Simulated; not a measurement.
# Timings for AlGe2HCl: HF and r²SCAN

AlGe2HCl (SMILES [AlH+][Ge]#[Ge][Cl]) has 5 atoms, and is taken here with a charge of +1 and with spin multiplicity 3, which need not be its ground state. A run at the r²SCAN-D4/def2-SVP level (105 basis functions) took 15 s, on 1 thread of an Intel Xeon at 2.5 GHz (Skylake/Cascade Lake).

Neighbour distances: Ge–Ge 2.63 Å, Ge–Cl 2.07 Å, Al–Ge 2.42 Å, Al–H 1.56 Å. Single points, run with an electronic-structure code. Settings: unrestricted. Hardware for each run: 1 thread of an Intel Xeon at 2.5 GHz (Skylake/Cascade Lake).

| Method | Basis | Energy (hartree) | Wall time | Notes |
| --- | --- | --- | --- | --- |
| r²SCAN-D4 | def2-SVP (105 functions) | −4856.16089 | 15 s | no search from other starts |
| HF | STO-3G (55 functions) | −4797.52435 | 20 s |  |

No cost ratio is given, since the runs differ in settings. A busy host probably lengthened the run of HF/STO-3G.

The r²SCAN-D4/def2-SVP run was launched with `dft run input.yaml --threads 1 --pin off --max-ram 2610MiB --events-out events.jsonl --progress --plain --runs-dir runs`.

Times are wall-clock times, each measured once on a shared host, where other jobs can slow it. The program was a development build of December 2026, and later builds may differ in speed. Unless noted, its times include a search for a lower state from other starts. Results belong to these settings; their convergence is not shown here.
